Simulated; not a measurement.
# Timings for CH7GeN: PBE, PBE0 and more

CH7GeN has 10 atoms, and is taken here with a charge of +1 and with spin multiplicity 2. A run at the PBE0-D4/def2-TZVP level (152 basis functions) needed 2.9 s, on 4 threads of an Arm Neoverse V1, building on an earlier run. Every run below took under ten seconds.

Neighbour distances include: Ge–N 1.83 Å, C–N 1.44 Å, Ge–H 1.54 to 1.55 Å, N–H 1.02 Å. Single points, run with an electronic-structure code. Settings: def2-TZVP (152 functions); unrestricted; no search from other starts; started from an earlier run. Each one ran with 4 threads of an Arm Neoverse V1.
- PBE-D4: 2.1 s; energy −2173.33346 hartree
- r²SCAN-D4: 4.8 s; energy −2173.71086 hartree
- PBE0-D4: 2.9 s; energy −2173.39933 hartree

No ratio to PBE-D4 is drawn for r²SCAN-D4 or PBE0-D4, because of a start from an earlier run.

The PBE0-D4 run was launched with `dft run in.yaml --threads 4 --pin off --events-out ev --progress --plain --max-ram 3916MiB`.

Each time is the wall time of a single run on a shared host, where other jobs can slow it. The times of the program are those of a development build of December 2026. The results hold for the settings shown, and need not be converged.
